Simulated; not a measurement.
# Timings for CH6ClGaSi: r²SCAN and PBE0

CH6ClGaSi (SMILES [CH3][Ga]([SiH3])[Cl]) has 10 atoms, and is taken here as neutral and with spin multiplicity 3, which need not be its ground state. A run at the PBE0/def2-TZVPD level (234 basis functions) took 18 s, on 2 threads of an Intel Xeon Platinum 8259CL (Cascade Lake). Every run below took under a minute.

Neighbour distances include: Ga–Cl 2.21 Å, Ga–Si 2.43 Å, Ga–C 1.99 Å, Si–H 1.50 Å. Single point, run with an electronic-structure code. Settings: def2-TZVPD (234 functions); unrestricted. PBE0 took 18 s on 2 threads of an Intel Xeon Platinum 8259CL (Cascade Lake). Result: energy −2715.63860 hartree.

Another geometry was used too. Neighbour distances include: Ga–Cl 2.12 Å, Ga–Si 2.43 Å, Ga–C 2.06 Å, Si–H 1.47 Å. Single point, run with an electronic-structure code. Settings: def2-SVP (112 functions); unrestricted; no search from other starts. r²SCAN-D4 took 5.1 s on 2 threads of an Intel Xeon Platinum 8259CL (Cascade Lake). Result: energy −2715.57790 hartree.

The PBE0/def2-TZVPD run was launched with `dft run input.yaml --threads 2 --pin off --max-ram 4350MiB --events-out events.jsonl --progress --plain --runs-dir runs`.

Times are wall-clock times, each measured once on a host shared with other jobs, which makes it rough. The times of the program are those of a development build of December 2026. Unless noted, its times include a search for a lower state from other starts. Results belong to these settings; their convergence is not shown here.
